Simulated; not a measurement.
# What r²SCAN and CCSD(T) cost for GeSiH5OClF

GeSiH5OClF (SMILES F[SiH2][OH+][GeH2][Cl]) has 10 atoms, and is taken here with a charge of +1 and with spin multiplicity 1. A run at the CCSD(T)/def2-SVP level (121 basis functions) took 11 s, on 2 threads of an Intel Xeon 6975P-C (Granite Rapids).

Neighbour distances include: Ge–Cl 2.12 Å, Ge–O 1.99 Å, Si–F 1.59 Å, Si–O 1.78 Å. Single points, run with an electronic-structure code. Each one ran with 2 threads of an Intel Xeon 6975P-C (Granite Rapids).

| Method | Basis | Energy (hartree) | Correlation energy (hartree) | HOMO–LUMO gap (eV) | Wall time | Notes |
| --- | --- | --- | --- | --- | --- | --- |
| PBE0 | def2-SVPD (175 functions) | −3003.30543 | – | 7.64 | 5.7 s | also forces |
| MP2 | def2-TZVPP (264 functions) | −3002.07212 | −1.04230 | – | 6.6 s | 21 frozen orbitals |
| CCSD(T) | def2-SVP (121 functions) | −3001.14957 | −0.88060 | – | 11 s | 21 frozen orbitals |

No ratio to PBE0/def2-SVPD is drawn for MP2/def2-TZVPP or CCSD(T)/def2-SVP, since the runs differ in settings.

Another geometry was used too. Neighbour distances include: Ge–Cl 2.04 Å, Ge–O 2.18 Å, Si–F 1.60 Å, Si–O 1.71 Å. Single point, run with an electronic-structure code. Settings: def2-SVP (121 functions); no search from other starts. r²SCAN-D4 took 1.3 s on 2 threads of an Intel Xeon 6975P-C (Granite Rapids). Result: energy −3003.84762 hartree, HOMO–LUMO gap 6.00 eV.

The CCSD(T)/def2-SVP run was launched with `dft run input.yaml --threads 2 --pin off --max-ram 4350MiB --events-out events.jsonl --progress --plain --runs-dir runs`.

Each time is the wall time of a single run on a host shared with other jobs, which makes it rough. The times of the program are those of a development build of December 2026. Unless noted, its times include a search for a lower state from other starts. The results hold for the settings shown, and need not be converged.
